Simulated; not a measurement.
# C2H8GaSi at 3 levels of theory: results, times and hardware

C2H8GaSi (SMILES [CH3][Ga][CH2][SiH3]) has 12 atoms, and is taken here as neutral and with spin multiplicity 2. A run at the CCSD(T)/def2-SVP level (118 basis functions) took 48 s, on 2 threads of an Intel Xeon Platinum 8488C (Sapphire Rapids).

Neighbour distances: Ga–C 2.00 to 2.01 Å, Si–C 1.87 Å, Si–H 1.50 Å, C–H 1.09 to 1.10 Å. Single points, run with an electronic-structure code. Settings: unrestricted. Each run used 2 threads of an Intel Xeon Platinum 8488C (Sapphire Rapids).
- MP2 (def2-TZVPP, 264 functions; 16 frozen orbitals): 13 s; energy −2293.28509 hartree, correlation energy −0.69533 hartree
- CCSD(T) (def2-SVP, 118 functions; 16 frozen orbitals): 48 s; energy −2292.80655 hartree, correlation energy −0.65655 hartree

No ratio is drawn from the two times, since the runs differ in settings.

Another geometry was used too. Neighbour distances: Ga–C 2.16 to 2.19 Å, Si–C 1.88 Å, Si–H 1.47 Å, C–H 1.09 to 1.10 Å. Single point, run with an electronic-structure code. Settings: def2-SVP (118 functions); unrestricted; no search from other starts. r²SCAN-D4 took 3.6 s on 2 threads of an Intel Xeon Platinum 8488C (Sapphire Rapids). Result: energy −2294.84013 hartree.

The CCSD(T)/def2-SVP run was launched with `dft run input.yaml --threads 2 --pin off --max-ram 4350MiB --events-out events.jsonl --progress --plain --runs-dir runs`.

Times are wall-clock times, each measured once on a host shared with other jobs, which makes it rough. The program was a development build of December 2026, and later builds may differ in speed. Unless noted, its times include a search for a lower state from other starts. The results hold for the settings shown, and need not be converged.
